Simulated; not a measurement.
# AlSiH3OClF: results and run times by method

AlSiH3OClF (SMILES [F][AlH2-][O+]=[SiH]Cl) has 8 atoms, and is taken here as neutral and with spin multiplicity 1. A run at the r²SCAN-D4/def2-SVP level (97 basis functions) took 6.6 s, on 1 thread of an AMD EPYC (Zen 3). Every run below took under ten seconds.

Neighbour distances include: Si–Cl 1.95 Å, Al–F 1.67 Å, Si–O 1.52 Å, Al–O 1.90 Å. Single points, run with an electronic-structure code. Each one ran with 1 thread of an AMD EPYC (Zen 3).

| Method | Basis | Energy (hartree) | HOMO–LUMO gap (eV) | Wall time | Notes |
| --- | --- | --- | --- | --- | --- |
| r²SCAN-D4 | def2-SVP (97 functions) | −1168.51314 | 2.07 | 6.6 s | no search from other starts |
| HF | STO-3G (40 functions) | −1152.86680 | – | 0.69 s |  |

No cost ratio is given, since the runs differ in settings.

The r²SCAN-D4/def2-SVP run was launched with `dft run input.yaml --threads 1 --pin off --max-ram 2610MiB --events-out events.jsonl --progress --plain --runs-dir runs`.

Each time is the wall time of a single run on a shared host, where other jobs can slow it. The program was a development build of December 2026, and later builds may differ in speed. Unless noted, its times include a search for a lower state from other starts. Results belong to these settings; their convergence is not shown here.
